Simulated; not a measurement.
# C2H4O3S: results and run times by method

C2H4O3S (SMILES O=C(O)SCO) has 10 atoms, and is taken here as neutral and with spin multiplicity 1. A geometry optimisation at the PBE0-D4/STO-3G level (38 basis functions) finished in 28 s, on 1 thread of an Arm Neoverse V2. Every run below took under a minute.

Neighbour distances at the start: C–S 1.68 to 1.78 Å, C–O 1.27 to 1.44 Å, O–H 1.00 to 1.04 Å, C–H 1.06 to 1.07 Å. Geometry optimisations, run with an electronic-structure code.

| Method | Basis | Energy (hartree) | Dipole (D) | Wall time | Hardware | Notes |
| --- | --- | --- | --- | --- | --- | --- |
| PBE-D4 | def2-SVP (108 functions) | −701.65201 | 2.69 | 21 s | 2 threads, Arm Neoverse V1 |  |
| PBE0-D4 | STO-3G (38 functions) | −693.57791 | 1.58 | 28 s | 1 thread, Arm Neoverse V2 | no search from other starts |

No ratio is drawn from the two times, since the runs differ in hardware and settings.

The PBE0-D4/STO-3G run was launched with `dft run input.yaml --threads 1 --pin off --max-ram 2048MiB --backend cpu --events-out ev --progress --plain --runs-dir out`.

Each time is the wall time of a single run on a host shared with other jobs, which makes it rough. The times of the program are those of a development build of December 2026. Unless noted, its times include a search for a lower state from other starts. Results belong to these settings; their convergence is not shown here.
